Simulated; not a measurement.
# How long does B3LYP take for BSiN2H7ClF?

BSiN2H7ClF has 13 atoms, and is taken here as neutral and with spin multiplicity 1. A geometry optimisation at the B3LYP-D4/def2-SVP level (127 basis functions) needed 30 s, on 4 threads of an Arm Neoverse V2. Every run below took under five minutes.

Neighbour distances at the start include: B–Cl 1.77 Å, Si–N 1.74 Å, B–F 1.33 Å, B–N 1.47 Å. No bond of normal length joins BNH2ClF and SiNH5, which come within 2.26 Å. Geometry optimisation, run with an electronic-structure code. Settings: def2-SVP (127 functions). B3LYP-D4 took 30 s on 4 threads of an Arm Neoverse V2. Result: energy −987.91137 hartree, dipole 3.03 D.

Neighbour distances at the start include: B–Cl 1.84 Å, Si–N 1.78 Å, B–F 1.35 Å, B–N 1.39 Å. No bond of normal length joins BNH2ClF and SiNH5, which come within 2.57 Å. Geometry optimisation, run with an electronic-structure code. Settings: cc-pVDZ (127 functions). PBE-D4 took 62 s on 4 threads of an Arm Neoverse V2. Result: energy −987.67546 hartree, dipole 2.81 D.

The B3LYP-D4/def2-SVP run was launched with `dft run input.yaml --threads 4 --pin off --max-ram 5120MiB --backend cpu --events-out ev --progress --plain --runs-dir out`.

Times are wall-clock times, each measured once on a shared host, where other jobs can slow it. The times of the program are those of a development build of December 2026. Unless noted, its times include a search for a lower state from other starts. The results hold for the settings shown, and need not be converged.
